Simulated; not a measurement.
# How long does PBE0 take for Ru2Br6?

Ru2Br6 has 8 atoms, and is taken here as neutral and with spin multiplicity 5, which need not be its ground state. A run at the PBE0-D4/def2-SVP level (254 basis functions) finished in 71 s, on 4 threads of an Arm Neoverse V2, building on an earlier run. Every run below took under five minutes.

Neighbour distances: Ru–Ru 2.22 Å, Ru–Br 2.37 Å. Single points, run with an electronic-structure code. Settings: unrestricted; no search from other starts. Hardware for each run: 4 threads of an Arm Neoverse V2.
- LDA (def2-SVP, 254 functions; core potential; started from an earlier run): 8.0 s; energy −15611.48347 hartree
- PBE-D4 (def2-SVP, 254 functions; core potential; started from an earlier run): 19 s; energy −15630.89014 hartree
- r²SCAN-D4 (def2-SVP, 254 functions; core potential; started from an earlier run): 49 s; energy −15633.16063 hartree
- HF (STO-3G, 162 functions): 48 s; energy −24063.79906 hartree
- PBE0-D4 (def2-SVP, 254 functions; core potential; started from an earlier run): 71 s; energy −15631.25944 hartree

No ratio to PBE-D4/def2-SVP is drawn for r²SCAN-D4/def2-SVP or PBE0-D4/def2-SVP, because of a start from an earlier run. ⟨S²⟩ of the unrestricted determinant reaches 7.53, against 6.00 for a pure spin state.

The PBE0-D4/def2-SVP run was launched with `dft run in.yaml --threads 4 --pin off --events-out ev --progress --plain --max-ram 6963MiB`.

Each time is the wall time of a single run on a host shared with other jobs, which makes it rough. The program was a development build of December 2026, and later builds may differ in speed. The results hold for the settings shown, and need not be converged.
